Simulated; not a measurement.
# Co12Si24N: results and run times by method

The system is a supercell of composition Co12Si24N. A run at the r²SCAN level (37 atoms, 3×3×2 k mesh) finished in 67 s, on 8 threads of an Arm Neoverse V1.

Cell: 37 atoms, edges of 7.581, 7.581 and 11.371 Å, angles of 60°, 12.49 Å³ per atom. Single points with forces, computed with an electronic-structure code. Settings: a 3×3×2 k mesh; no spin polarisation. Hardware for each run: 8 threads of an Arm Neoverse V1.
- LDA (plane waves to 420 eV with PAW (an earlier set)): 27 s; no gap, largest force 0.133 eV/Å
- PBEsol (plane waves to 420 eV with PAW (an earlier set)): 27 s; no gap, largest force 0.123 eV/Å
- r²SCAN (plane waves to 500 eV with PAW (an earlier set)): 67 s; no gap, largest force 0.287 eV/Å

No ratio to LDA is drawn for r²SCAN, since the runs differ in settings.

The r²SCAN run was launched with `dft run input.yaml --threads 8 --pin off --max-ram 19783MiB --backend cpu --events-out ev --progress --plain --runs-dir out`.

Times are wall-clock times, each measured once on a shared host, where other jobs can slow it. The program was a development build of December 2026, and later builds may differ in speed. The results hold for the settings shown, and need not be converged.
